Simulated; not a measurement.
# Timings for C4H5FOSe: r²SCAN, CCSD(T) and more

C4H5FOSe (SMILES O=C(C=CF)C[SeH]) has 12 atoms, and is taken here as neutral and with spin multiplicity 1. A run at the CCSD(T)/def2-SVP level (141 basis functions) needed 44 s, on 4 threads of an Arm Neoverse V1. Every run below took under a minute.

Neighbour distances include: C–Se 1.98 Å, C–F 1.33 Å, C–O 1.22 Å, C–C 1.34 to 1.52 Å. Single points, computed with an electronic-structure code. Hardware for each run: 4 threads of an Arm Neoverse V1.

| Method | Basis | Energy (hartree) | Correlation energy (hartree) | Wall time | Notes |
| --- | --- | --- | --- | --- | --- |
| MP2 | def2-TZVPP (304 functions) | −2730.01376 | −1.38753 | 11 s | 15 frozen orbitals |
| CCSD(T) | def2-SVP (141 functions) | −2729.14209 | −1.20323 | 44 s | 15 frozen orbitals |

No cost ratio is given, since the runs differ in settings.

Another geometry was used too. Neighbour distances include: C–Se 1.98 Å, C–F 1.33 Å, C–O 1.21 Å, C–C 1.33 to 1.51 Å. Single point, computed with an electronic-structure code. Settings: def2-SVP (141 functions); no search from other starts. r²SCAN-D4 took 2.2 s on 4 threads of an Arm Neoverse V1. Result: energy −2731.30035 hartree.

The CCSD(T)/def2-SVP run was launched with `dft run input.yaml --threads 4 --pin off --max-ram 7830MiB --events-out events.jsonl --progress --plain --runs-dir runs`.

Each time is the wall time of a single run on a host shared with other jobs, which makes it rough. The times of the program are those of a development build of December 2026. Unless noted, its times include a search for a lower state from other starts. The results hold for the settings shown, and need not be converged.
